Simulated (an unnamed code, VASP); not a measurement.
# Sn16O31: results and run times by method

The system is a supercell of composition Sn16O31. A run at the HSE06 level (47 atoms, 1×1×1 shifted k mesh) took 14 s in the unnamed code, on one NVIDIA H100 GPU and 4 threads of an AMD EPYC 7R13 (Zen 3).

Cell: 47 atoms, edges of 9.538, 9.538 and 6.424 Å, angles of 90°, 12.43 Å³ per atom. Single points with forces, populations and analysis of states, computed with the unnamed code. Settings: a 1×1×1 shifted k mesh; no spin polarisation; symmetry off. Each run used one NVIDIA H100 GPU and 4 threads of an AMD EPYC 7R13 (Zen 3).

| Method | Basis | Gap (eV) | Largest force (eV/Å) | Wall time |
| --- | --- | --- | --- | --- |
| r²SCAN | PAW, 500 eV | 1.89 | 0.200 | 3.4 s |
| HSE06 | PAW, 420 eV | 2.44 | 0.180 | 14 s |

No ratio is drawn from the two times, since the runs differ in settings. At one k point in this cell, the results of HSE06 may be off.

Another structure of this composition: 47 atoms, edges of 9.410 Å, angles of 93°, 118.3° and 118.3°, 12.84 Å³ per atom. Single point with forces and stress, computed with VASP 6.6.1. Settings: plane waves to 520 eV with PAW (O, Sn_d); a 2×2×2 shifted k mesh; no spin polarisation. PBE result: gap 1.16 eV, pressure 1.7 GPa, largest force 0.076 eV/Å.

The HSE06 run was launched with `dft run in.yaml --threads 4 --pin off --max-ram 38950MiB --runs-dir r --events-out ev --progress --plain --backend cuda --devices 0, --max-vram 37GiB`.

Each time is the wall time of a single run on a host shared with other jobs, which makes it rough. Other jobs may have used the GPU too. The times of the unnamed code are those of a development build of December 2026. Gaps lie between the cell's highest filled and lowest empty level on the k mesh. The 1×1×1 mesh is coarse, and a denser one would cost more. The results hold for the settings shown, and need not be converged.
